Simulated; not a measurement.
Ga3As4: results and run times by method

Ga3As4 has 7 atoms, and is taken here with a charge of −1 and with spin multiplicity 3, which need not be its ground state. A run at the MP2/def2-SVPD level (266 basis functions) finished in 1.8 min, on 4 threads of an Intel Xeon at 2.5 GHz, building on an earlier run.

Neighbour distances: As–As 2.48 to 2.51 Å, Ga–As 2.50 to 2.92 Å, Ga–Ga 2.85 to 2.97 Å. Single points, run with an electronic-structure code. Settings: unrestricted; no search from other starts. Hardware for each run: 4 threads of an Intel Xeon at 2.5 GHz.

Method     Basis                      Energy (hartree)  Correlation energy (hartree)  Wall time  Notes
LDA        def2-SVP (224 functions)   −14694.31842      –                             9.5 s      started from an earlier run
PBE-D4     def2-SVP (224 functions)   −14714.31182      –                             16 s       started from an earlier run
r²SCAN-D4  def2-SVP (224 functions)   −14716.45833      –                             46 s       started from an earlier run
HF         STO-3G (126 functions)     −14540.30399      –                             2.3 min
PBE0-D4    def2-SVP (224 functions)   −14714.66479      –                             30 s       started from an earlier run
MP2        def2-SVPD (266 functions)  −14706.46880      −1.60224                      1.8 min    63 frozen orbitals; started from an earlier run

No ratio to PBE-D4/def2-SVP is drawn for r²SCAN-D4/def2-SVP, PBE0-D4/def2-SVP or MP2/def2-SVPD, because of different settings or a start from an earlier run. The highest filled level lies above zero in at least one run, where the extra charge is then held only by the finite basis. ⟨S²⟩ of the unrestricted determinant reaches 3.12, against 2.00 for a pure spin state.

The MP2/def2-SVPD run was launched with:
    dft run in.yaml --threads 4 --pin off --events-out ev --progress --plain --max-ram 6963MiB

Each time is the wall time of a single run on a host shared with other jobs, which makes it rough. The times of the program are those of a development build of December 2026. The results hold for the settings shown, and need not be converged.
